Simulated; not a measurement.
# LiAu2Ga at 2 levels of theory: results, times and hardware

The system is a crystal of composition LiAu2Ga. A relaxation of cell and atoms at the r²SCAN level (4 atoms, 12×12×12 k mesh) needed 1.8 min, on 1 thread of an Arm Neoverse V1. Every run below took under five minutes.

Starting cell: 4 atoms, space group Fm-3m, edges of 4.495 Å, angles of 60°, 16.06 Å³ per atom. Relaxations of cell and atoms, computed with an electronic-structure code. Settings: a 12×12×12 k mesh; no spin polarisation.

| Method | Basis | Relaxed volume (Å³/atom) | Gap (eV) | Wall time | Hardware |
| --- | --- | --- | --- | --- | --- |
| PBE | PAW, 420 eV | 16.01 | none | 14 s | 1 thread, AMD EPYC 9R45 (Zen 5) |
| r²SCAN | PAW, 500 eV | 15.47 | none | 1.8 min | 1 thread, Arm Neoverse V1 |

No cost ratio is given, since the runs differ in hardware and settings.

The r²SCAN run was launched with `dft run input.yaml --threads 1 --pin off --max-ram 2560MiB --backend cpu --events-out ev --progress --plain --runs-dir out`.

Times are wall-clock times, each measured once on a host shared with other jobs, which makes it rough. The times of the program are those of a development build of December 2026. Results belong to these settings; their convergence is not shown here.
